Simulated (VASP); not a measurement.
# The cost of calculations on Cu

The system is a crystal of composition Cu. A relaxation of cell and atoms at the r²SCAN level (1 atom, 3×13×2 k mesh) needed 97 min in VASP, with 1 MPI rank on an Intel Xeon.

Starting cell: 1 atom, space group P2/m, edges of 11.570, 2.238 and 22.224 Å, angles of 90°, 101.9° and 90°, 563.08 Å³ per atom. Relaxations of cell and atoms, run with VASP 6.6.1. Settings: a 3×13×2 k mesh; no spin polarisation.
- LDA (plane waves to 600 eV with PAW (Cu)): 14 min with 1 MPI rank on an Intel Xeon Platinum 8259CL (Cascade Lake); relaxed volume 557.16 Å³/atom, no gap
- PBEsol (plane waves to 600 eV with PAW (Cu)): 5.6 min with 1 MPI rank on an AMD EPYC 9R45 (Zen 5); relaxed volume 568.09 Å³/atom, no gap
- r²SCAN (plane waves to 660 eV with PAW (Cu)): 97 min with 1 MPI rank on an Intel Xeon; relaxed volume 566.96 Å³/atom, no gap

No ratio to LDA is drawn for r²SCAN, since the runs differ in hardware and settings. The time of r²SCAN includes a first relaxation with PBE, which took 22 min.

Each step of the r²SCAN run was launched with `mpirun -np 1 vasp_std > vasp.out`.

Each time is the wall time of a single run on a shared host, where other jobs can slow it. Results belong to these settings; their convergence is not shown here.
